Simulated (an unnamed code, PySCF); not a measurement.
# BH2F: results and run times by method

BH2F (SMILES [BH2-]F) has 4 atoms, and is taken here with a charge of −1 and with spin multiplicity 4, which need not be its ground state. A run at the full CI/STO-3G level (12 basis functions) needed 0.30 s in the unnamed code, on 1 thread of an AMD EPYC 7R43 (Zen 3).

Neighbour distances: B–F 1.50 Å, B–H 1.24 Å. Single points, run with the unnamed code. Settings: STO-3G (12 functions); unrestricted. Each run used 1 thread of an AMD EPYC 7R43 (Zen 3).

| Method | Energy (hartree) | Correlation energy (hartree) | Wall time | Notes |
| --- | --- | --- | --- | --- |
| PBE | −123.34348 | – | 1.3 s |  |
| SVWN5 | −122.51221 | – | 0.59 s |  |
| r²SCAN | −123.44867 | – | 2.0 s |  |
| HF | −122.93292 | – | 0.14 s |  |
| B3LYP | −123.48592 | – | 1.1 s |  |
| PBE0 | −123.36718 | – | 1.0 s |  |
| ωB97M-V | −123.45515 | – | 9.3 s |  |
| B2PLYP | −123.30708 | – | 1.4 s | 2 frozen orbitals |
| MP2 | −122.95675 | −0.02383 | 0.16 s | 2 frozen orbitals |
| RPA@PBE | −123.01640 | −0.13851 | 1.8 s | 2 frozen orbitals |
| CCSD(T) | −122.97209 | −0.03917 | 0.28 s | 2 frozen orbitals |
| CCSDT | −122.97237 | −0.03945 | 0.59 s | 2 frozen orbitals |
| CCSDT(Q) | −122.97237 | −0.03944 | 0.81 s | 2 frozen orbitals |
| CCSDTQ | −122.97237 | −0.03944 | 39 s | 2 frozen orbitals |
| full CI | −122.97234 | – | 0.30 s | 2 frozen orbitals |

No ratio to PBE is drawn for the higher levels, because of different settings or searches for a lower state. CCSDTQ lies 0.28 millihartree below CCSD(T).

The geometry is the same as above. Single points, computed with PySCF 2.14.0. Settings: STO-6G (12 functions); unrestricted. Hardware for each run: 1 thread of an Arm Neoverse V1.

| Method | Energy (hartree) | Correlation energy (hartree) | Notes |
| --- | --- | --- | --- |
| PBE | −124.54152 | – |  |
| r²SCAN | −124.64999 | – |  |
| B3LYP | −124.68604 | – |  |
| B2PLYP | −124.50237 | – | 2 frozen orbitals |
| MP2 | −124.14421 | −0.02389 | 2 frozen orbitals |
| CISD | −124.15878 | −0.03845 | 2 frozen orbitals |
| CCSD(T) | −124.15971 | −0.03938 | 2 frozen orbitals |
| CCSDT | −124.16000 | −0.03967 | 2 frozen orbitals |

The highest filled level lies above zero in at least one run, where the extra charge is then held only by the finite basis. CCSDT lies 0.29 millihartree below CCSD(T).

The full CI/STO-3G run was launched with `dft run run.yaml --threads 1 --pin off --max-ram 2610MiB --events-out events.jsonl --progress --plain --runs-dir runs`.

Times are wall-clock times, each measured once on a host shared with other jobs, which makes it rough. The unnamed code was a development build of December 2026, and later builds may differ in speed. Unless noted, its times include a search for a lower state from other starts. Results belong to these settings; their convergence is not shown here.
